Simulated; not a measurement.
# The cost of calculations on AlSiHOClF

AlSiHOClF (SMILES O=[Si+][AlH-]([F])[Cl]) has 6 atoms, and is taken here as neutral and with spin multiplicity 1. A run at the r²SCAN-D4/def2-SVP level (87 basis functions) took 2.6 s, on 1 thread of an Intel Xeon Platinum 8259CL (Cascade Lake). Every run below took under ten seconds.

Neighbour distances include: Al–Cl 2.04 Å, Al–Si 2.54 Å, Al–F 1.67 Å, Si–O 1.50 Å. Single points, computed with an electronic-structure code. Hardware for each run: 1 thread of an Intel Xeon Platinum 8259CL (Cascade Lake).

| Method | Basis | Energy (hartree) | HOMO–LUMO gap (eV) | Wall time | Notes |
| --- | --- | --- | --- | --- | --- |
| r²SCAN-D4 | def2-SVP (87 functions) | −1167.30498 | 3.74 | 2.6 s | no search from other starts |
| HF | STO-3G (38 functions) | −1151.74952 | – | 0.62 s |  |

No cost ratio is given, since the runs differ in settings.

The r²SCAN-D4/def2-SVP run was launched with `dft run input.yaml --threads 1 --pin off --max-ram 2610MiB --events-out events.jsonl --progress --plain --runs-dir runs`.

Times are wall-clock times, each measured once on a host shared with other jobs, which makes it rough. The times of the program are those of a development build of December 2026. Unless noted, its times include a search for a lower state from other starts. The results hold for the settings shown, and need not be converged.
